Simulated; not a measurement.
# The cost of calculations on Na2ZnS2

The system is a crystal of composition Na2ZnS2. A relaxation of cell and atoms at the r²SCAN+rVV10 level (5 atoms, 8×8×8 k mesh) finished in 3.1 min, on 2 threads of an Intel Xeon at 2.5 GHz (Skylake/Cascade Lake).

Starting cell: 5 atoms, space group Immm, edges of 5.636 Å, angles of 143.3°, 104.5° and 87°, 20.03 Å³ per atom. Relaxation of cell and atoms, computed with an electronic-structure code. Settings: plane waves to 500 eV with PAW; an 8×8×8 k mesh; no spin polarisation. r²SCAN+rVV10 took 3.1 min on 2 threads of an Intel Xeon at 2.5 GHz (Skylake/Cascade Lake). Result: relaxed volume 19.85 Å³/atom, gap 1.28 eV.

Starting cell: 5 atoms, space group Immm, edges of 5.931 Å, angles of 146.6°, 112.7° and 77.3°, 20.79 Å³ per atom. Relaxation of cell and atoms, run with an electronic-structure code. Settings: plane waves to 420 eV with PAW; an 8×8×8 k mesh; no spin polarisation. PBEsol took 2.1 min on 2 threads of an Intel Xeon at 2.5 GHz (Skylake/Cascade Lake). Result: relaxed volume 20.03 Å³/atom, gap 0.67 eV.

The r²SCAN+rVV10 run was launched with `dft run input.yaml --threads 2 --pin off --max-ram 2211MiB --backend cpu --events-out ev --progress --plain --runs-dir out`.

Times are wall-clock times, each measured once on a host shared with other jobs, which makes it rough. The program was a development build of December 2026, and later builds may differ in speed. Gaps are read on the k mesh, which can miss the band edges. The results hold for the settings shown, and need not be converged.
